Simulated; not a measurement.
# What PBE and CCSD(T) cost for CHSe

CHSe has 3 atoms, and is taken here as neutral and with spin multiplicity 6, which need not be its ground state. A run at the CCSD(T)/def2-QZVPP level (176 basis functions) finished in 2.0 min, on 1 thread of an Arm Neoverse V2.

Neighbour distances: C–Se 1.84 Å, Se–H 1.48 Å. Single points, computed with an electronic-structure code. Settings: def2-QZVPP (176 functions). Hardware for each run: 1 thread of an Arm Neoverse V2.

| Method | Energy (hartree) | Correlation energy (hartree) | Wall time | Notes |
| --- | --- | --- | --- | --- |
| BLYP | −2439.90486 | – | 7.0 s | unrestricted |
| PBE | −2439.47404 | – | 7.5 s | unrestricted |
| B97M-V | −2439.44868 | – | 24 s | unrestricted |
| r²SCAN | −2439.85956 | – | 17 s | unrestricted |
| HF | −2438.00303 | – | 15 s | unrestricted |
| B3LYP | −2439.91555 | – | 8.0 s | unrestricted |
| PBE0 | −2439.55445 | – | 8.5 s | unrestricted |
| ωB97M-V | −2439.72047 | – | 28 s | unrestricted |
| B2PLYP | −2439.43014 | – | 14 s | 15 frozen orbitals; unrestricted |
| CCSD(T) | −2438.26648 | −0.27165 | 2.0 min | 15 frozen orbitals; restricted open-shell |

No ratio to PBE is drawn for the higher levels, because of different settings or searches for a lower state.

The CCSD(T) run was launched with `dft run in.yaml --threads 1 --pin off --events-out ev --progress --plain --max-ram 2393MiB`.

Each time is the wall time of a single run on a host shared with other jobs, which makes it rough. The times of the program are those of a development build of December 2026. Unless noted, its times include a search for a lower state from other starts. Results belong to these settings; their convergence is not shown here.
